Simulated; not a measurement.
CPt: results and run times by method

CPt has 2 atoms, and is taken here with a charge of +1 and with spin multiplicity 2. A run at the CCSDT(Q)/def2-SVP level (46 basis functions) finished in 3.5 min, on 1 thread of an Intel Xeon at 2.5 GHz.

Neighbour distances: Pt–C 1.83 Å. Single points, run with an electronic-structure code. Settings: def2-SVP (46 functions); core potential. Hardware for each run: 1 thread of an Intel Xeon at 2.5 GHz.

Method     Energy (hartree)  Correlation energy (hartree)  Wall time  Notes
PBE        −156.94758        –                             12 s       unrestricted
r²SCAN     −156.96654        –                             23 s       unrestricted; also forces
HF         −155.80606        –                             28 s       unrestricted
B3LYP      −156.97974        –                             7.0 s      unrestricted
CAM-B3LYP  −156.85014        –                             8.5 s      unrestricted
ωB97M-V    −156.82550        –                             18 s       unrestricted; also forces
B2PLYP     −156.66988        –                             22 s       5 frozen orbitals; unrestricted
RPA@PBE    −156.30980        −0.55902                      30 s       5 frozen orbitals; unrestricted
CCSD(T)    −156.26899        −0.47326                      97 s       1 frozen orbital; restricted open-shell; also forces
CCSDT(Q)   −156.18666        −0.39093                      3.5 min    5 frozen orbitals; restricted open-shell

No ratio to PBE is drawn for the higher levels, because of different settings or searches for a lower state. ⟨S²⟩ of the unrestricted determinant reaches 1.24, against 0.75 for a pure spin state. The T1 diagnostic reaches 0.092, so coupled cluster is less dependable here than usual. A busy host probably lengthened several of these runs.

The CCSDT(Q) run was launched with:
    dft run in.yaml --threads 1 --pin off --events-out ev --progress --plain --max-ram 2393MiB

Times are wall-clock times, each measured once on a host shared with other jobs, which makes it rough. The program was a development build of December 2026, and later builds may differ in speed. Unless noted, its times include a search for a lower state from other starts. The results hold for the settings shown, and need not be converged.
